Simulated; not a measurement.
# How long does CCSD(T) take for CHOSi?

CHOSi has 4 atoms, and is taken here with a charge of −1 and with spin multiplicity 1. A run at the CCSD(T)/def2-TZVPPD level (142 basis functions) finished in 8.5 s, on 2 threads of an Arm Neoverse V2. Every run below took under ten seconds.

Neighbour distances: Si–O 1.72 Å, Si–C 1.72 Å, O–H 0.96 Å. Single points, computed with an electronic-structure code. Settings: def2-TZVPPD (142 functions). Hardware for each run: 2 threads of an Arm Neoverse V2.

| Method | Energy (hartree) | Correlation energy (hartree) | HOMO–LUMO gap (eV) | Wall time | Notes |
| --- | --- | --- | --- | --- | --- |
| PBE-D4 | −403.09483 | – | – | 1.4 s |  |
| r²SCAN-D4 | −403.27213 | – | – | 2.9 s |  |
| B3LYP-D4 | −403.38725 | – | – | 1.2 s |  |
| PBE0-D4 | −403.10550 | – | 2.60 | 1.1 s |  |
| ωB97M-V | −403.30514 | – | – | 4.1 s |  |
| CCSD(T) | −402.71161 | −0.56396 | – | 8.5 s | 7 frozen orbitals |

On like hardware and at like settings, r²SCAN-D4 took about 2.1 times as long as PBE-D4, ωB97M-V about 3.0 times and CCSD(T) about 6.3 times. The T1 diagnostic reaches 0.069, so coupled cluster is less dependable here than usual.

The CCSD(T) run was launched with `dft run in.yaml --threads 2 --pin off --events-out ev --progress --plain --max-ram 4352MiB`.

Each time is the wall time of a single run on a shared host, where other jobs can slow it. The times of the program are those of a development build of December 2026. Unless noted, its times include a search for a lower state from other starts. Results belong to these settings; their convergence is not shown here.
